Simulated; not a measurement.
# What PBE and CCSD(T) cost for CH3BSSi

CH3BSSi has 7 atoms, and is taken here as neutral and with spin multiplicity 1. A run at the CCSD(T)/def2-TZVPP level (188 basis functions) took 43 s, on 2 threads of an Arm Neoverse V2. Every run below took under a minute.

Neighbour distances include: Si–S 2.13 Å, B–S 1.78 Å, Si–C 1.65 Å, C–H 1.08 Å. Single points, computed with an electronic-structure code. Settings: def2-TZVPP (188 functions). Hardware for each run: 2 threads of an Arm Neoverse V2.

| Method | Energy (hartree) | Correlation energy (hartree) | HOMO–LUMO gap (eV) | Wall time | Notes |
| --- | --- | --- | --- | --- | --- |
| PBE-D4 | −751.97262 | – | – | 2.1 s |  |
| r²SCAN-D4 | −752.28224 | – | – | 4.5 s |  |
| B3LYP-D4 | −752.43137 | – | – | 2.5 s |  |
| PBE0-D4 | −752.02980 | – | 3.28 | 2.8 s |  |
| ωB97M-V | −752.29832 | – | – | 9.0 s |  |
| CCSD(T) | −751.30515 | −0.62270 | – | 43 s | 12 frozen orbitals |

With matching settings and hardware, r²SCAN-D4 took about 2.1 times as long as PBE-D4, ωB97M-V about 4.3 times and CCSD(T) about 20 times.

The CCSD(T) run was launched with `dft run in.yaml --threads 2 --pin off --events-out ev --progress --plain --max-ram 4352MiB`.

Each time is the wall time of a single run on a host shared with other jobs, which makes it rough. The program was a development build of December 2026, and later builds may differ in speed. Unless noted, its times include a search for a lower state from other starts. The results hold for the settings shown, and need not be converged.
